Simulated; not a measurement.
# What MP2 and CCSD(T) cost for CH7B2Si

CH7B2Si has 11 atoms, and is taken here with a charge of +1 and with spin multiplicity 1. A run at the CCSD(T)/def2-SVP level (95 basis functions) finished in 2.1 s, on 2 threads of an Intel Xeon 6975P-C (Granite Rapids).

Neighbour distances include: B–Si 2.03 Å, B–C 1.47 to 1.52 Å, B–B 1.77 Å, Si–H 1.48 to 1.49 Å. Single points, run with an electronic-structure code. Each one ran with 2 threads of an Intel Xeon 6975P-C (Granite Rapids).

| Method | Basis | Energy (hartree) | Correlation energy (hartree) | Wall time | Notes |
| --- | --- | --- | --- | --- | --- |
| MP2 | def2-TZVPP (233 functions) | −380.42974 | −0.48174 | 2.2 s | 8 frozen orbitals |
| CCSD(T) | def2-SVP (95 functions) | −380.22003 | −0.47344 | 2.1 s | 8 frozen orbitals |

No ratio is drawn from the two times, since the runs differ in settings.

The CCSD(T)/def2-SVP run was launched with `dft run input.yaml --threads 2 --pin off --max-ram 4350MiB --events-out events.jsonl --progress --plain --runs-dir runs`.

Times are wall-clock times, each measured once on a host shared with other jobs, which makes it rough. The times of the program are those of a development build of December 2026. Unless noted, its times include a search for a lower state from other starts. The results hold for the settings shown, and need not be converged.
